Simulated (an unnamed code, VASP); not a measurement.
# SrSO3: results and run times by method

The system is a crystal of composition SrSO3. A run at the HSE06 level (10 atoms, 2×4×4 k mesh) took 4.1 min in the unnamed code, on 2 threads of an Intel Xeon Platinum 8259CL (Cascade Lake).

Cell: 10 atoms, space group P2_1/m, edges of 6.422, 5.352 and 4.355 Å, angles of 90°, 107.4° and 90°, 14.28 Å³ per atom. Single point with forces, stress, bands on a path, DOS, Bader charges, populations and fields on a grid, computed with the unnamed code. Settings: plane waves to 420 eV with PAW; a 2×4×4 k mesh; no spin polarisation. HSE06 took 4.1 min on 2 threads of an Intel Xeon Platinum 8259CL (Cascade Lake). Result: gap 5.26 eV, pressure −10.0 GPa, largest force 5.725 eV/Å.

The forces show that the atoms are well away from equilibrium.

Another cell: 10 atoms, space group P2_1/m, edges of 6.491, 5.409 and 4.401 Å, angles of 90°, 107.4° and 90°, 14.74 Å³ per atom. Single point with forces and stress, run with VASP 6.6.1. Settings: plane waves to 520 eV with PAW (O, S, Sr_sv); a 2×2×3 k mesh; no spin polarisation; PBE0 (PRECFOCK = Fast) with 1 MPI rank on an Intel Xeon Platinum 8559C (Emerald Rapids). Result: gap 6.34 eV, pressure −13.2 GPa, largest force 6.181 eV/Å.

The forces show that the atoms are well away from equilibrium.

The HSE06 run was launched with `dft run input.yaml --threads 2 --pin off --max-ram 5120MiB --backend cpu --events-out ev --progress --plain --runs-dir out`.

Times are wall-clock times, each measured once on a shared host, where other jobs can slow it. The times of the unnamed code are those of a development build of December 2026. Gaps are read on the k mesh, which can miss the band edges. Results belong to these settings; their convergence is not shown here.
